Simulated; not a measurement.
# The cost of calculations on CuI2

CuI2 has 3 atoms, and is taken here with a charge of +1 and with spin multiplicity 1. A run at the PBE0-D4/def2-TZVP level (145 basis functions) finished in 10 s, on 4 threads of an Intel Xeon Platinum 8488C (Sapphire Rapids). Every run below took under a minute.

Neighbour distances: Cu–I 2.40 Å. Single points, run with an electronic-structure code. Settings: def2-TZVP (145 functions); no search from other starts; core potential. Each run used 4 threads of an Intel Xeon Platinum 8488C (Sapphire Rapids).
- PBE-D4 (started from an earlier run): 3.0 s; energy −2235.41903 hartree
- r²SCAN-D4 (started from an earlier run): 6.5 s; energy −2235.89078 hartree
- PBE0-D4: 10 s; energy −2235.43480 hartree, HOMO–LUMO gap 1.08 eV

No ratio to PBE-D4 is drawn for r²SCAN-D4 or PBE0-D4, because of different settings or a start from an earlier run.

The PBE0-D4 run was launched with `dft run in.yaml --threads 4 --pin off --events-out ev --progress --plain --max-ram 3916MiB`.

Each time is the wall time of a single run on a host shared with other jobs, which makes it rough. The program was a development build of December 2026, and later builds may differ in speed. The results hold for the settings shown, and need not be converged.
